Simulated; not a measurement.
Timings for CH6BInO2: RPBE and r²SCAN50

CH6BInO2 (SMILES [BH2][In]([OH])[O]C) has 11 atoms, and is taken here as neutral and with spin multiplicity 3, which need not be its ground state. A run at the r²SCAN50/def2-SVPD level (166 basis functions) finished in 16 s, on 4 threads of an Arm Neoverse V1. Every run below took under a minute.

Neighbour distances include: In–O 1.98 to 1.99 Å, In–B 2.23 Å, C–O 1.40 Å, O–H 0.96 Å. Single points, run with an electronic-structure code. Settings: unrestricted. Each run used 4 threads of an Arm Neoverse V1.

Method           Basis                         Energy (hartree)  Dipole (D)  Wall time  Notes
RPBE-D3(BJ)-ATM  ANO-RCC-VTZP (272 functions)  −6097.87998       –           30 s
r²SCAN50         def2-SVPD (166 functions)     −406.68531        2.79        16 s       core potential; also forces

No ratio is drawn from the two times, since the runs differ in settings.

The r²SCAN50/def2-SVPD run was launched with:
    dft run in.yaml --threads 4 --pin off --events-out ev --progress --plain --max-ram 10444MiB

Times are wall-clock times, each measured once on a host shared with other jobs, which makes it rough. The program was a development build of December 2026, and later builds may differ in speed. Unless noted, its times include a search for a lower state from other starts. The results hold for the settings shown, and need not be converged.
